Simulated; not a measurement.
Timings for InH2OCl2: r²SCAN and B3LYP

InH2OCl2 has 6 atoms, and is taken here as neutral and with spin multiplicity 2. A geometry optimisation at the B3LYP/def2-SVP level (86 basis functions) needed 49 s, on 2 threads of an Arm Neoverse V1.

Neighbour distances at the start: In–Cl 2.42 Å, In–O 2.05 Å, Cl–H 1.33 Å, O–H 0.97 Å. No bond of normal length joins InHOCl and HCl, which come within 3.64 Å. Geometry optimisation, computed with an electronic-structure code. Settings: def2-SVP (86 functions); unrestricted; core potential. B3LYP took 49 s on 2 threads of an Arm Neoverse V1. Result: energy −1186.75705 hartree, dipole 3.06 D.

Neighbour distances at the start: In–Cl 2.38 Å, In–O 2.03 Å, Cl–H 1.32 Å, O–H 0.97 Å. No bond of normal length joins InHOCl and HCl, which come within 3.64 Å. Geometry optimisation, computed with an electronic-structure code. Settings: def2-SVP (86 functions); unrestricted; core potential. r²SCAN-D4 took 48 s on 4 threads of an Intel Xeon at 2.8 GHz (Skylake/Cascade Lake). Result: energy −1186.64465 hartree, dipole 3.12 D.

The B3LYP run was launched with:
    dft run input.yaml --threads 2 --pin off --max-ram 3072MiB --backend cpu --events-out ev --progress --plain --runs-dir out

Each time is the wall time of a single run on a host shared with other jobs, which makes it rough. The program was a development build of December 2026, and later builds may differ in speed. Unless noted, its times include a search for a lower state from other starts. The results hold for the settings shown, and need not be converged.
